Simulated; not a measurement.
# How long does r²SCAN take for GaAlSnH2F2?

GaAlSnH2F2 has 7 atoms, and is taken here as neutral and with spin multiplicity 1. A run at the r²SCAN-D4/def2-SVP level (114 basis functions) took 1.6 s, on 2 threads of an Intel Xeon 6975P-C (Granite Rapids). Every run below took under ten seconds.

Neighbour distances: Al–Sn 2.71 Å, Ga–F 1.92 Å, Al–F 1.69 Å, Sn–H 2.12 Å. No bond of normal length joins AlSnHF, GaF and H, which come within 2.12 Å. Single points, run with an electronic-structure code. Hardware for each run: 2 threads of an Intel Xeon 6975P-C (Granite Rapids).
- r²SCAN-D4 (def2-SVP, 114 functions; no search from other starts; core potential): 1.6 s; energy −2581.97137 hartree, HOMO–LUMO gap 0.71 eV
- HF (STO-3G, 66 functions): 4.8 s; energy −8300.11746 hartree

No cost ratio is given, since the runs differ in settings.

The r²SCAN-D4/def2-SVP run was launched with `dft run input.yaml --threads 2 --pin off --max-ram 4350MiB --events-out events.jsonl --progress --plain --runs-dir runs`.

Times are wall-clock times, each measured once on a shared host, where other jobs can slow it. The times of the program are those of a development build of December 2026. Unless noted, its times include a search for a lower state from other starts. Results belong to these settings; their convergence is not shown here.
